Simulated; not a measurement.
# C2H4BrClSi: results and run times by method

C2H4BrClSi (SMILES Cl[Si]1(Br)CC1) has 9 atoms, and is taken here as neutral and with spin multiplicity 1. A run at the CCSD(T)/def2-TZVPP level (250 basis functions) finished in 3.3 min, on 4 threads of an Arm Neoverse V1.

Neighbour distances include: Si–Br 2.19 Å, Si–Cl 2.03 Å, Si–C 1.82 Å, C–C 1.58 Å. Single points, run with an electronic-structure code. Each run used 4 threads of an Arm Neoverse V1.

| Method | Basis | Energy (hartree) | Correlation energy (hartree) | HOMO–LUMO gap (eV) | Dipole (D) | Wall time | Notes |
| --- | --- | --- | --- | --- | --- | --- | --- |
| PBE-D4 | def2-TZVPP (250 functions) | −3401.76584 | – | 4.60 | 1.35 | 3.1 s | also forces |
| r²SCAN-D4 | def2-TZVPP (250 functions) | −3402.47346 | – | 5.15 | 1.40 | 6.0 s | also forces |
| PBE0-D4 | def2-TZVPP (250 functions) | −3401.93153 | – | 6.73 | – | 4.1 s |  |
| ωB97M-V | def2-TZVPP (250 functions) | −3402.36488 | – | 10.84 | 1.25 | 14 s | also forces |
| ωB97X-V | def2-TZVPP (250 functions) | −3402.21653 | – | 11.24 | – | 10 s |  |
| B2PLYP | def2-TZVPP (250 functions) | −3401.87852 | – | – | – | 6.5 s | 21 frozen orbitals |
| MP2 | def2-QZVPP (463 functions) | −3400.38644 | −1.28443 | – | – | 25 s | 21 frozen orbitals |
| CCSD(T) | def2-TZVPP (250 functions) | −3400.02604 | −0.99853 | – | – | 3.3 min | 21 frozen orbitals |

With matching settings and hardware, r²SCAN-D4/def2-TZVPP took about 1.9 times as long as PBE-D4/def2-TZVPP, and ωB97M-V/def2-TZVPP about 4.3 times. No ratio to PBE-D4/def2-TZVPP is drawn for the other higher levels, since the runs differ in settings.

The CCSD(T)/def2-TZVPP run was launched with `dft run in.yaml --threads 4 --pin off --events-out ev --progress --plain --max-ram 10444MiB`.

Each time is the wall time of a single run on a shared host, where other jobs can slow it. The times of the program are those of a development build of December 2026. Unless noted, its times include a search for a lower state from other starts. The results hold for the settings shown, and need not be converged.
